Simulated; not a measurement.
# How long does r²SCAN take for Hf4B3?

The system is a crystal of composition Hf4B3. A run at the r²SCAN level (14 atoms, 6×6×6 k mesh) needed 56 s, on 1 thread of an AMD EPYC 7R43 (Zen 3). Every run below took under five minutes.

Cell: 14 atoms, space group I-43d, edges of 6.455 Å, angles of 109.5°, 14.79 Å³ per atom. Single points with forces and stress, computed with an electronic-structure code. Settings: a 6×6×6 k mesh; no spin polarisation. Hardware for each run: 1 thread of an AMD EPYC 7R43 (Zen 3).

| Method | Basis | Gap (eV) | Pressure (GPa) | Largest force (eV/Å) | Wall time | Notes |
| --- | --- | --- | --- | --- | --- | --- |
| PBE | PAW, 420 eV | none | 0.0 | 0.000 | 4.3 min | also bands on a path, DOS, populations and fields on a grid |
| r²SCAN | PAW, 500 eV | none | −1.6 | 0.073 | 56 s |  |

No cost ratio is given, since the runs differ in settings.

The r²SCAN run was launched with `dft run input.yaml --threads 1 --pin off --max-ram 2560MiB --backend cpu --events-out ev --progress --plain --runs-dir out`.

Each time is the wall time of a single run on a host shared with other jobs, which makes it rough. The times of the program are those of a development build of December 2026. Results belong to these settings; their convergence is not shown here.
